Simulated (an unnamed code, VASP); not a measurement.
# How long does r²SCAN take for Cs3CuTe2?

The system is a crystal of composition Cs3CuTe2. A relaxation of cell and atoms at the r²SCAN+rVV10 level (6 atoms, 6×6×4 k mesh) took 82 s in the unnamed code, on 2 threads of an AMD EPYC 7R13 (Zen 3).

Starting cell: 6 atoms, space group P-3m1, edges of 6.039, 6.039 and 7.673 Å, angles of 90°, 90° and 120°, 40.38 Å³ per atom. Relaxation of cell and atoms, run with the unnamed code. Settings: plane waves to 500 eV with PAW; a 6×6×4 k mesh; no spin polarisation. r²SCAN+rVV10 took 82 s on 2 threads of an AMD EPYC 7R13 (Zen 3). Result: relaxed volume 41.31 Å³/atom, gap 0.35 eV.

Another cell: 12 atoms, space group P-1, edges of 7.207, 12.469 and 7.058 Å, angles of 104.6°, 89.9° and 122°, 42.80 Å³ per atom. Single point with forces and stress, run with VASP 6.6.1. Settings: plane waves to 600 eV with PAW (Cs_sv, Cu, Te); a 4×4×2 k mesh; no spin polarisation; PBEsol. Result: gap 1.49 eV, pressure 0.1 GPa, largest force 0.018 eV/Å.

The r²SCAN+rVV10 run was launched with `dft run input.yaml --threads 2 --pin off --max-ram 29491MiB --backend cpu --events-out ev --progress --plain --runs-dir out`.

Each time is the wall time of a single run on a host shared with other jobs, which makes it rough. The times of the unnamed code are those of a development build of December 2026. Gaps are read on the k mesh, which can miss the band edges. Results belong to these settings; their convergence is not shown here.
